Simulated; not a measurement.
# Si2NH3 at 6 levels of theory: results, times and hardware

Si2NH3 has 6 atoms, and is taken here as neutral and with spin multiplicity 1. A run at the CCSD(T)/def2-TZVPP level (157 basis functions) needed 18 s, on 2 threads of an Arm Neoverse V1. Every run below took under a minute.

Neighbour distances: Si–Si 2.21 Å, Si–N 2.03 Å, N–H 1.01 Å. Single points, run with an electronic-structure code. Settings: def2-TZVPP (157 functions). Hardware for each run: 2 threads of an Arm Neoverse V1.
- PBE-D4: 1.9 s; energy −635.11429 hartree
- r²SCAN-D4: 4.0 s; energy −635.37694 hartree
- B3LYP-D4: 2.1 s; energy −635.51710 hartree
- PBE0-D4: 2.1 s; energy −635.16222 hartree, HOMO–LUMO gap 2.10 eV
- ωB97M-V: 8.5 s; energy −635.40289 hartree
- CCSD(T) (11 frozen orbitals): 18 s; energy −634.46912 hartree, correlation energy −0.49024 hartree

At the same numerical settings on the same kind of machine, r²SCAN-D4 took about 2.1 times as long as PBE-D4, ωB97M-V about 4.4 times and CCSD(T) about 9.2 times.

The CCSD(T) run was launched with `dft run in.yaml --threads 2 --pin off --events-out ev --progress --plain --max-ram 4352MiB`.

Times are wall-clock times, each measured once on a shared host, where other jobs can slow it. The times of the program are those of a development build of December 2026. Unless noted, its times include a search for a lower state from other starts. The results hold for the settings shown, and need not be converged.
